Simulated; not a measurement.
# Timings for C10H11FOZr: LDA, CCSD(T) and more

C10H11FOZr (SMILES [OH][Zr]12345678([F])([CH]9[CH]1[CH]2[CH]3[CH]94)[CH]1[CH]5[CH]6[CH]7[CH]18) has 24 atoms, and is taken here as neutral and with spin multiplicity 1. A run at the CCSD(T)/def2-TZVPP level (582 basis functions) finished in 92 s, on one NVIDIA H100 GPU and 11 threads of an AMD EPYC 7R13 (Zen 3). Every run below took under five minutes.

Neighbour distances include: Zr–F 1.95 Å, Zr–O 1.98 Å, Zr–C 2.52 to 2.56 Å, C–C 1.40 to 1.42 Å. Single points, computed with an electronic-structure code. Settings: core potential. Each run used one NVIDIA H100 GPU and 11 threads of an AMD EPYC 7R13 (Zen 3).

| Method | Basis | Energy (hartree) | Correlation energy (hartree) | HOMO–LUMO gap (eV) | Dipole (D) | Wall time | Notes |
| --- | --- | --- | --- | --- | --- | --- | --- |
| LDA | def2-TZVPP (582 functions) | −605.40537 | – | 4.26 | – | 7.0 s |  |
| BLYP-D4 | def2-TZVPP (582 functions) | −610.04722 | – | 4.27 | – | 3.6 s |  |
| B97M-V | def2-TZVPP (582 functions) | −610.22638 | – | 4.73 | – | 4.4 s |  |
| r²SCAN-D4 | def2-TZVPP (582 functions) | −609.97528 | – | 4.67 | 2.54 | 5.5 s | also forces |
| BHLYP-D4 | def2-TZVPP (582 functions) | −609.84869 | – | 8.10 | – | 5.5 s |  |
| HSE06-D4 | def2-TZVPP (582 functions) | −609.57621 | – | 5.48 | – | 5.0 s |  |
| PBE0-D4 | def2-TZVPP (582 functions) | −609.60897 | – | 6.25 | – | 4.4 s |  |
| B2PLYP | def2-TZVPP (582 functions) | −609.70820 | – | – | – | 7.0 s | 12 frozen orbitals |
| MP2 | def2-QZVPP (1095 functions) | −609.04169 | −2.69649 | – | – | 9.5 s | 12 frozen orbitals |
| RPA@PBE | def2-TZVPP (582 functions) | −610.01327 | −3.83527 | – | – | 7.5 s | 12 frozen orbitals |
| CCSD(T) | def2-TZVPP (582 functions) | −608.95628 | −2.63837 | – | – | 92 s | 12 frozen orbitals |

No ratio to LDA/def2-TZVPP is drawn for the higher levels, because of different settings or a GPU on a shared host.

The CCSD(T)/def2-TZVPP run was launched with `dft run in.yaml --threads 11 --pin off --events-out ev --progress --plain --max-ram 174080MiB --backend cuda --devices 0, --max-vram 75GiB`.

Each time is the wall time of a single run on a shared host, where other jobs can slow it. The program was a development build of December 2026, and later builds may differ in speed. Unless noted, its times include a search for a lower state from other starts. The results hold for the settings shown, and need not be converged.
